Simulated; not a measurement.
# The cost of calculations on CH3Al2Si

CH3Al2Si (SMILES [AlH2][C]1=[SiH][Al]1) has 7 atoms, and is taken here as neutral and with spin multiplicity 2. A run at the r²SCAN-D4/def2-SVP level (83 basis functions) needed 4.2 s, on 1 thread of an Intel Xeon 6975P-C (Granite Rapids). Every run below took under ten seconds.

Neighbour distances include: Al–Si 2.47 Å, Si–C 1.83 Å, Al–C 1.95 to 2.00 Å, Si–H 1.50 Å. Single points, computed with an electronic-structure code. Settings: unrestricted. Hardware for each run: 1 thread of an Intel Xeon 6975P-C (Granite Rapids).

| Method | Basis | Energy (hartree) | Wall time | Notes |
| --- | --- | --- | --- | --- |
| r²SCAN-D4 | def2-SVP (83 functions) | −813.76372 | 4.2 s | no search from other starts |
| HF | STO-3G (35 functions) | −802.57031 | 0.80 s |  |

No ratio is drawn from the two times, since the runs differ in settings. ⟨S²⟩ of the unrestricted determinant reaches 1.43, against 0.75 for a pure spin state.

The r²SCAN-D4/def2-SVP run was launched with `dft run input.yaml --threads 1 --pin off --max-ram 2610MiB --events-out events.jsonl --progress --plain --runs-dir runs`.

Times are wall-clock times, each measured once on a shared host, where other jobs can slow it. The times of the program are those of a development build of December 2026. Unless noted, its times include a search for a lower state from other starts. Results belong to these settings; their convergence is not shown here.
